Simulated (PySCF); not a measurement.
# C2H7AlO3 at 9 levels of theory: results, times and hardware

C2H7AlO3 has 13 atoms, and is taken here as neutral and with spin multiplicity 1. A run at the CCSD(T)/def2-SVP level (123 basis functions) took 1.8 min in PySCF, on 2 threads of an Intel Xeon Platinum 8259CL (Cascade Lake). Every run below took under five minutes.

Neighbour distances: Al–O 1.69 to 1.70 Å, C–C 1.41 Å, O–H 0.96 Å, C–H 1.08 Å. No bond of normal length joins AlH2O3, C2H4 and H, which come within 1.25 Å. The geometry comes from a search for a transition state. Single points, run with PySCF 2.14.0. Settings: density fitting. Hardware for each run: 2 threads of an Intel Xeon Platinum 8259CL (Cascade Lake).

| Method | Basis | Energy (hartree) | Correlation energy (hartree) | HOMO–LUMO gap (eV) | Dipole (D) | Wall time | Notes |
| --- | --- | --- | --- | --- | --- | --- | --- |
| PBE-D4 | def2-TZVPP (295 functions) | −548.26174 | – | 3.91 | 0.21 | 36 s |  |
| SVWN5 | def2-TZVPP (295 functions) | −545.34409 | – | 3.87 | 0.23 | 26 s |  |
| r²SCAN-D4 | def2-TZVPP (295 functions) | −548.55581 | – | 4.37 | 0.20 | 58 s |  |
| B3LYP-D4 | def2-TZVPP (295 functions) | −548.77997 | – | 5.64 | 0.26 | 28 s |  |
| PBE0-D4 | def2-TZVPP (295 functions) | −548.28356 | – | 6.12 | 0.23 | 25 s |  |
| ωB97M-V | def2-TZVPP (295 functions) | −548.60709 | – | 10.12 | 0.24 | 2.8 min |  |
| PBE-QIDH | def2-TZVPP (295 functions) | −548.14842 | – | – | – | 28 s | 10 frozen orbitals |
| MP2 | def2-TZVPP (295 functions) | −547.67318 | −1.17195 | – | – | 6.9 s | 10 frozen orbitals |
| CCSD(T) | def2-SVP (123 functions) | −547.02189 | −0.98985 | – | – | 1.8 min | 10 frozen orbitals |

At the same numerical settings on the same kind of machine, ωB97M-V/def2-TZVPP took about 4.7 times as long as PBE-D4/def2-TZVPP, PBE-QIDH/def2-TZVPP about 0.78 times and MP2/def2-TZVPP about 0.19 times. A ratio under one can come from fewer iterations or a quieter host. No ratio to PBE-D4/def2-TZVPP is drawn for CCSD(T)/def2-SVP, since the runs differ in settings.

The CCSD(T)/def2-SVP run was launched with `python input.py`.

Times are wall-clock times, each measured once on a shared host, where other jobs can slow it. The results hold for the settings shown, and need not be converged.
